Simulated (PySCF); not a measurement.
# Timings for C3H8O3SSi: CAM-B3LYP and PBE0

C3H8O3SSi (SMILES CS(=O)CC(=O)O[SiH3]) has 16 atoms, and is taken here as neutral and with spin multiplicity 1. An NMR calculation at the PBE0/pcSseg-1 level (190 basis functions) needed 52 s in PySCF, on 1 thread of an Arm Neoverse N1.

Neighbour distances include: S–O 1.50 Å, C–S 1.81 to 1.85 Å, Si–O 1.73 Å, C–O 1.21 to 1.33 Å. NMR calculations, run with PySCF 2.14.0 (with in-house routines). Settings: pcSseg-1 (190 functions); density fitting. Hardware for each run: 1 thread of an Arm Neoverse N1.

| Method | Mean C shielding (ppm) | Mean H shielding (ppm) | HOMO–LUMO gap (eV) | Wall time | Notes |
| --- | --- | --- | --- | --- | --- |
| CAM-B3LYP | 85.9 | 27.69 | 8.47 | 61 s |  |
| PBE0 | 90.5 | 27.58 | 5.96 | 52 s | also field gradients |

No cost ratio is given, since the runs differ in settings.

Times are wall-clock times, each measured once on a host shared with other jobs, which makes it rough. The results hold for the settings shown, and need not be converged.
